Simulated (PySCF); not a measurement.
C4H7NO: results and run times by method

C4H7NO (SMILES C=C(C)C(=N)O) has 13 atoms, and is taken here as neutral and with spin multiplicity 1. A run at the ωB97X-D3(BJ)/6-311++G(2d,2p) level (232 basis functions) needed 14 s in PySCF, on 1 thread of an Arm Neoverse V1.

Neighbour distances include: C–O 1.34 Å, C–N 1.27 Å, C–C 1.34 to 1.50 Å, O–H 0.97 Å. Single points, run with PySCF 2.14.0 (with in-house routines). Settings: density fitting. Hardware for each run: 1 thread of an Arm Neoverse V1.

Method         Basis                            Energy (hartree)  HOMO–LUMO gap (eV)  Dipole (D)  Wall time
r²SCAN-D3(BJ)  def2-TZVP (228 functions)        −286.54701        4.62                1.52        38 s
B97-2          6-31G (68 functions)             −286.39483        6.25                1.59        2.2 s
ωB97X-D3(BJ)   6-311++G(2d,2p) (232 functions)  −286.79589        10.73               1.66        14 s

No ratio to r²SCAN-D3(BJ)/def2-TZVP is drawn for B97-2/6-31G or ωB97X-D3(BJ)/6-311++G(2d,2p), since the runs differ in settings.

Each time is the wall time of a single run on a shared host, where other jobs can slow it. The results hold for the settings shown, and need not be converged.
